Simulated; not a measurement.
CHAlBCl at 2 levels of theory: results, times and hardware

CHAlBCl (SMILES [Cl][Al]1[BH-]=[C+]1) has 5 atoms, and is taken here as neutral and with spin multiplicity 1. A run at the CCSD(T)/def2-TZVPP level (160 basis functions) needed 24 s, on 1 thread of an Intel Xeon Platinum 8488C (Sapphire Rapids). Every run below took under a minute.

Neighbour distances include: Al–Cl 2.08 Å, Al–C 1.78 Å, Al–B 2.31 Å, B–C 1.39 Å. Single points, run with an electronic-structure code. Hardware for each run: 1 thread of an Intel Xeon Platinum 8488C (Sapphire Rapids).

Method   Basis                       Energy (hartree)  Correlation energy (hartree)  HOMO–LUMO gap (eV)  Dipole (D)  Wall time  Notes
PBE0     def2-TZVPD (172 functions)  −765.84825        –                             5.12                2.37        4.5 s      also forces
CCSD(T)  def2-TZVPP (160 functions)  −765.12230        −0.56088                      –                   –           24 s       12 frozen orbitals

No ratio is drawn from the two times, since the runs differ in settings.

The CCSD(T)/def2-TZVPP run was launched with:
    dft run input.yaml --threads 1 --pin off --max-ram 2610MiB --events-out events.jsonl --progress --plain --runs-dir runs

Times are wall-clock times, each measured once on a shared host, where other jobs can slow it. The program was a development build of December 2026, and later builds may differ in speed. Unless noted, its times include a search for a lower state from other starts. The results hold for the settings shown, and need not be converged.
